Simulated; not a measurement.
# How long does r²SCAN take for Li4NCl?

The system is a crystal of composition Li4NCl. A relaxation of cell and atoms at the r²SCAN+rVV10 level (6 atoms, 8×8×4 k mesh) finished in 24 s, on 2 threads of an AMD EPYC 7R13 (Zen 3). Every run below took under a minute.

Starting cell: 6 atoms, space group P4/mmm, edges of 3.275, 3.275 and 6.665 Å, angles of 90°, 11.92 Å³ per atom. Relaxation of cell and atoms, computed with an electronic-structure code. Settings: plane waves to 500 eV with PAW; an 8×8×4 k mesh; no spin polarisation. r²SCAN+rVV10 took 24 s on 2 threads of an AMD EPYC 7R13 (Zen 3). Result: relaxed volume 11.89 Å³/atom, gap 0.15 eV.

Starting cell: 6 atoms, space group P4/mmm, edges of 3.746, 3.746 and 5.282 Å, angles of 90°, 12.35 Å³ per atom. Relaxation of cell and atoms, run with an electronic-structure code. Settings: plane waves to 420 eV with PAW; a 6×6×4 k mesh; no spin polarisation. PBEsol took 7.1 s on 2 threads of an AMD EPYC 7R13 (Zen 3). Result: relaxed volume 11.78 Å³/atom, gap 1.24 eV.

The r²SCAN+rVV10 run was launched with `dft run input.yaml --threads 2 --pin off --max-ram 20275MiB --backend cpu --events-out ev --progress --plain --runs-dir out`.

Each time is the wall time of a single run on a host shared with other jobs, which makes it rough. The times of the program are those of a development build of December 2026. Gaps are read on the k mesh, which can miss the band edges. The results hold for the settings shown, and need not be converged.
